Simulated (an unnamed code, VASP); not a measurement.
Na2TlCl3 at 2 levels of theory: results, times and hardware

The system is a crystal of composition Na2TlCl3. A relaxation of cell and atoms at the r²SCAN+rVV10 level (6 atoms, 4×4×4 k mesh) finished in 63 min in VASP, with 1 MPI rank on an AMD EPYC 9R14 (Zen 4).

Starting cell: 6 atoms, space group R-3m, edges of 6.288 Å, angles of 79.2°, 39.48 Å³ per atom. Relaxation of cell and atoms, run with VASP 6.6.1. Settings: plane waves to 550 eV with PAW (Cl, Na_pv, Tl_d); a 4×4×4 k mesh; no spin polarisation. r²SCAN+rVV10 took 63 min with 1 MPI rank on an AMD EPYC 9R14 (Zen 4). Result: relaxed volume 39.53 Å³/atom, gap 2.96 eV.

The time of r²SCAN+rVV10 includes a first relaxation with PBE, which took 8.8 min.

Starting cell: 12 atoms, space group P1, edges of 6.402, 6.449 and 12.577 Å, angles of 77.2°, 79° and 78.5°, 40.85 Å³ per atom. Relaxation of cell and atoms, run with the unnamed code. Further output: fields on a grid. Settings: plane waves to 420 eV with PAW; a 4×4×2 k mesh; no spin polarisation; PBEsol on one NVIDIA H100 GPU and 2 threads of an AMD EPYC 7R13 (Zen 3). Result: relaxed volume 26.31 Å³/atom, gap 3.29 eV.

Each step of the r²SCAN+rVV10 run was launched with:
    mpirun -np 1 vasp_std > vasp.out

Each time is the wall time of a single run on a shared host, where other jobs can slow it. The unnamed code was a development build of December 2026. Gaps are read on the k mesh, which can miss the band edges. Results belong to these settings; their convergence is not shown here.
